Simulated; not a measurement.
# What HF and B3LYP cost for C5H10O

C5H10O (SMILES CCCCC=O) has 16 atoms, and is taken here as neutral and with spin multiplicity 3, which need not be its ground state. A run at the B3LYP/6-31G* level (110 basis functions) needed 31 s, on 1 thread of an Arm Neoverse V1. Every run below took under a minute.

Neighbour distances: C–O 1.20 Å, C–C 1.50 to 1.53 Å, C–H 1.09 to 1.11 Å. Single points, run with an electronic-structure code. Settings: unrestricted. Each one ran with 1 thread of an Arm Neoverse V1.

| Method | Basis | Energy (hartree) | Wall time |
| --- | --- | --- | --- |
| HF | 3-21G (74 functions) | −268.40668 | 3.6 s |
| B3LYP | 6-31G* (110 functions) | −271.62840 | 31 s |

No ratio is drawn from the two times, since the runs differ in settings.

The B3LYP/6-31G* run was launched with `dft run input.yaml --threads 1 --pin off --max-ram 3480MiB --events-out events.jsonl --progress --plain --runs-dir runs`.

Times are wall-clock times, each measured once on a host shared with other jobs, which makes it rough. The program was a development build of December 2026, and later builds may differ in speed. Unless noted, its times include a search for a lower state from other starts. Results belong to these settings; their convergence is not shown here.
